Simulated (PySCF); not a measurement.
Timings for CH3NSeSi: revPBE and PBE0

CH3NSeSi (SMILES N#C[SiH2][SeH]) has 7 atoms, and is taken here as neutral and with spin multiplicity 1. A TDDFT calculation at the PBE0/def2-SVPD level (129 basis functions) finished in 7.8 s in PySCF, on 1 thread of an Arm Neoverse V1.

Neighbour distances include: Si–Se 2.28 Å, Si–C 1.87 Å, C–N 1.14 Å, Se–H 1.44 Å. TDDFT calculations with polarisability, computed with PySCF 2.14.0 (with in-house routines). Settings: density fitting. Each run used 1 thread of an Arm Neoverse V1.

Method  Basis                      Lowest singlet excitation (eV)  HOMO–LUMO gap (eV)  Wall time  Notes
revPBE  cc-pVDZ (88 functions)     4.61                            4.47                9.4 s      3 singlets; Tamm–Dancoff; also fields on a grid
PBE0    def2-SVPD (129 functions)  5.01                            6.32                7.8 s      6 singlets and 2 triplets

No cost ratio is given, since the runs differ in settings.

Times are wall-clock times, each measured once on a host shared with other jobs, which makes it rough. The results hold for the settings shown, and need not be converged.
